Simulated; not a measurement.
# Si3H6: results and run times by method

Si3H6 has 9 atoms, and is taken here with a charge of −1 and with spin multiplicity 2. A run at the CCSD(T)/def2-TZVPD level (183 basis functions) needed 6.7 min, on 4 threads of an Arm Neoverse V1, building on an earlier run.

Neighbour distances: Si–Si 2.32 to 2.34 Å, Si–H 1.50 to 1.52 Å. Single points, computed with an electronic-structure code. Settings: unrestricted; no search from other starts. Hardware for each run: 4 threads of an Arm Neoverse V1.

| Method | Basis | Energy (hartree) | Correlation energy (hartree) | Wall time | Notes |
| --- | --- | --- | --- | --- | --- |
| PBE-D4 | def2-TZVPD (183 functions) | −871.65167 | – | 3.0 s | started from an earlier run |
| revPBE-D4 | def2-TZVPD (183 functions) | −871.94991 | – | 2.9 s | started from an earlier run |
| r²SCAN-D4 | def2-TZVPD (183 functions) | −872.01794 | – | 7.5 s | started from an earlier run |
| HF | STO-3G (33 functions) | −860.08023 | – | 0.15 s |  |
| BHLYP-D4 | def2-TZVPD (183 functions) | −872.10015 | – | 4.6 s | started from an earlier run |
| PBE0-D4 | def2-TZVPD (183 functions) | −871.73636 | – | 4.3 s | started from an earlier run |
| r²SCANh-D4 | def2-TZVPD (183 functions) | −872.01292 | – | 8.0 s | started from an earlier run |
| B2PLYP | def2-TZVPD (183 functions) | −871.71385 | – | 5.5 s | 15 frozen orbitals; started from an earlier run |
| RPA@PBE | def2-TZVPD (183 functions) | −870.96738 | −0.73916 | 4.7 s | 15 frozen orbitals; started from an earlier run |
| CCSD(T) | def2-TZVPD (183 functions) | −870.72762 | −0.44731 | 6.7 min | 15 frozen orbitals; started from an earlier run |

No ratio to PBE-D4/def2-TZVPD is drawn for the higher levels, because of different settings or a start from an earlier run. The highest filled level lies above zero in at least one run, where the extra charge is then held only by the finite basis.

The CCSD(T)/def2-TZVPD run was launched with `dft run in.yaml --threads 4 --pin off --events-out ev --progress --plain --max-ram 3916MiB`.

Each time is the wall time of a single run on a shared host, where other jobs can slow it. The program was a development build of December 2026, and later builds may differ in speed. Results belong to these settings; their convergence is not shown here.
